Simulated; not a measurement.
# The cost of calculations on CH3InSe

CH3InSe has 6 atoms, and is taken here as neutral and with spin multiplicity 1. A run at the r²SCAN-D4/def2-SVP level (87 basis functions) finished in 2.3 s, on 1 thread of an Arm Neoverse V2. Every run below took under ten seconds.

Neighbour distances: In–Se 2.86 Å, In–C 2.40 Å, C–Se 1.79 Å, C–H 1.10 Å. No bond of normal length joins CHInSe, H and H, which come within 0.81 Å. Single points, run with an electronic-structure code. Each run used 1 thread of an Arm Neoverse V2.
- r²SCAN-D4 (def2-SVP, 87 functions; no search from other starts; core potential): 2.3 s; energy −2631.24253 hartree
- HF (STO-3G, 53 functions): 0.66 s; energy −8095.43069 hartree

No ratio is drawn from the two times, since the runs differ in settings.

The r²SCAN-D4/def2-SVP run was launched with `dft run input.yaml --threads 1 --pin off --max-ram 2610MiB --events-out events.jsonl --progress --plain --runs-dir runs`.

Each time is the wall time of a single run on a shared host, where other jobs can slow it. The times of the program are those of a development build of December 2026. Unless noted, its times include a search for a lower state from other starts. The results hold for the settings shown, and need not be converged.
